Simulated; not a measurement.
# The cost of calculations on C2H6BKO

C2H6BKO has 11 atoms, and is taken here as neutral and with spin multiplicity 1. A run at the r²SCAN-D4/def2-SVP level (110 basis functions) took 6.3 s, on 2 threads of an AMD EPYC (Zen 3). Every run below took under ten seconds.

Neighbour distances include: K–O 2.40 Å, K–C 2.75 Å, K–B 2.70 Å, B–O 1.45 Å. Single points, run with an electronic-structure code. Each one ran with 2 threads of an AMD EPYC (Zen 3).

| Method | Basis | Energy (hartree) | Wall time | Notes |
| --- | --- | --- | --- | --- |
| r²SCAN-D4 | def2-SVP (110 functions) | −779.51163 | 6.3 s | no search from other starts |
| HF | STO-3G (39 functions) | −769.63015 | 0.96 s |  |

No ratio is drawn from the two times, since the runs differ in settings.

The r²SCAN-D4/def2-SVP run was launched with `dft run input.yaml --threads 2 --pin off --max-ram 4350MiB --events-out events.jsonl --progress --plain --runs-dir runs`.

Each time is the wall time of a single run on a shared host, where other jobs can slow it. The program was a development build of December 2026, and later builds may differ in speed. Unless noted, its times include a search for a lower state from other starts. The results hold for the settings shown, and need not be converged.
